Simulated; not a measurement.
How long does r²SCAN take for C3H2Al?

C3H2Al (SMILES [CH2-]C#[C][Al]) has 6 atoms, and is taken here with a charge of −1 and with spin multiplicity 3, which need not be its ground state. A run at the r²SCAN-D4/def2-SVPD level (100 basis functions) needed 6.6 s, on 1 thread of an Arm Neoverse V1. Every run below took under ten seconds.

Neighbour distances: Al–C 1.91 Å, C–C 1.27 to 1.35 Å, C–H 1.09 Å. Single points, computed with an electronic-structure code. Settings: unrestricted. Hardware for each run: 1 thread of an Arm Neoverse V1.

Method     Basis                      Energy (hartree)  Wall time  Notes
r²SCAN-D4  def2-SVPD (100 functions)  −357.57788        6.6 s      no search from other starts
HF         STO-3G (26 functions)      −351.94373        0.48 s

No ratio is drawn from the two times, since the runs differ in settings. ⟨S²⟩ of the unrestricted determinant reaches 2.18, against 2.00 for a pure spin state.

The r²SCAN-D4/def2-SVPD run was launched with:
    dft run input.yaml --threads 1 --pin off --max-ram 2610MiB --events-out events.jsonl --progress --plain --runs-dir runs

Times are wall-clock times, each measured once on a shared host, where other jobs can slow it. The program was a development build of December 2026, and later builds may differ in speed. Unless noted, its times include a search for a lower state from other starts. The results hold for the settings shown, and need not be converged.
